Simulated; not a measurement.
# Si47C48Se at 5 levels of theory: results, times and hardware

The system is a supercell of composition Si47C48Se. A run at the HSE06 level (96 atoms, 1×1×1 shifted k mesh) took 69 s, on one NVIDIA H100 GPU and 2 threads of an AMD EPYC 7R13 (Zen 3). Every run below took under five minutes.

Cell: 96 atoms, edges of 9.234, 10.663 and 10.076 Å, angles of 90°, 10.33 Å³ per atom. Single points with forces, populations and analysis of states, run with an electronic-structure code. Settings: a 1×1×1 shifted k mesh; no spin polarisation; symmetry off.

| Method | Basis | Gap (eV) | Largest force (eV/Å) | Wall time | Hardware |
| --- | --- | --- | --- | --- | --- |
| LDA | PAW, 420 eV | 0.99 | 0.101 | 9.4 s | 1 × NVIDIA H100 + 4 threads, AMD EPYC 7R13 (Zen 3) |
| PBE | PAW, 420 eV | 0.99 | 0.120 | 10 s | 1 × NVIDIA H100 + 4 threads, AMD EPYC 7R13 (Zen 3) |
| r²SCAN | PAW, 500 eV | 1.08 | 0.307 | 14 s | 1 × NVIDIA H100 + 4 threads, AMD EPYC 7R13 (Zen 3) |
| HSE06 | PAW, 420 eV | – | 0.260 | 69 s | 1 × NVIDIA H100 + 2 threads, AMD EPYC 7R13 (Zen 3) |
| PBE0 | PAW, 420 eV | – | 0.290 | 52 s | 1 × NVIDIA H100 + 4 threads, AMD EPYC 7R13 (Zen 3) |

No ratio to PBE is drawn for r²SCAN, HSE06 or PBE0, because of different hardware or settings or a GPU on a shared host. At one k point in this cell, the results of HSE06 and PBE0 may be off.

The HSE06 run was launched with `dft run in.yaml --threads 2 --pin off --max-ram 30400MiB --runs-dir r --events-out ev --progress --plain --backend cuda --devices 0, --max-vram 18GiB`.

Times are wall-clock times, each measured once on a host shared with other jobs, which makes it rough. Other jobs may have used the GPU too. The times of the program are those of a development build of December 2026. Gaps lie between the cell's highest filled and lowest empty level on the k mesh. Results belong to these settings; their convergence is not shown here.
